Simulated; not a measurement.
# What HF and r²SCAN cost for BGeSiH

BGeSiH (SMILES B=[Si]=[Ge]) has 4 atoms, and is taken here as neutral and with spin multiplicity 1. A run at the r²SCAN-D4/def2-SVP level (69 basis functions) took 4.8 s, on 1 thread of an AMD EPYC (Zen 3).

Neighbour distances: Ge–Si 2.20 Å, B–Si 1.80 Å, B–H 1.16 Å. Single points, computed with an electronic-structure code. Hardware for each run: 1 thread of an AMD EPYC (Zen 3).

| Method | Basis | Energy (hartree) | HOMO–LUMO gap (eV) | Wall time | Notes |
| --- | --- | --- | --- | --- | --- |
| r²SCAN-D4 | def2-SVP (69 functions) | −2391.39537 | 1.72 | 4.8 s | no search from other starts |
| HF | STO-3G (33 functions) | −2362.03304 | – | 8.7 s |  |

No cost ratio is given, since the runs differ in settings. A busy host probably lengthened the run of HF/STO-3G.

The r²SCAN-D4/def2-SVP run was launched with `dft run input.yaml --threads 1 --pin off --max-ram 2610MiB --events-out events.jsonl --progress --plain --runs-dir runs`.

Times are wall-clock times, each measured once on a shared host, where other jobs can slow it. The times of the program are those of a development build of December 2026. Unless noted, its times include a search for a lower state from other starts. The results hold for the settings shown, and need not be converged.
